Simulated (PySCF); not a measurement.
# How long does TPSSh take for WH3O4?

WH3O4 has 8 atoms, and is taken here with a charge of +1 and with spin multiplicity 1. A run at the TPSSh level (103 basis functions) needed 8.2 s in PySCF, on 2 threads of an Arm Neoverse V2, building on an earlier run. Every run below took under ten seconds.

Neighbour distances: W–O 1.69 to 1.84 Å, O–H 0.98 Å. Single points with forces, run with PySCF 2.14.0. Settings: W def2-SVP with ECP60, O def2-SVP, H def2-SVP (103 functions); density fitting; started from an earlier run. Hardware for each run: 2 threads of an Arm Neoverse V2.
- BLYP: 5.4 s; energy −369.44440 hartree, HOMO–LUMO gap 5.50 eV
- TPSS: 8.3 s; energy −369.52936 hartree, HOMO–LUMO gap 5.68 eV
- HF: 2.3 s; energy −367.20438 hartree, HOMO–LUMO gap 15.90 eV
- TPSSh: 8.2 s; energy −369.46217 hartree, HOMO–LUMO gap 6.63 eV

No ratio to BLYP is drawn for TPSS or TPSSh, because of a start from an earlier run.

The TPSSh run was launched with `OMP_NUM_THREADS=2 python run.py`.

Each time is the wall time of a single run on a host shared with other jobs, which makes it rough. Results belong to these settings; their convergence is not shown here.
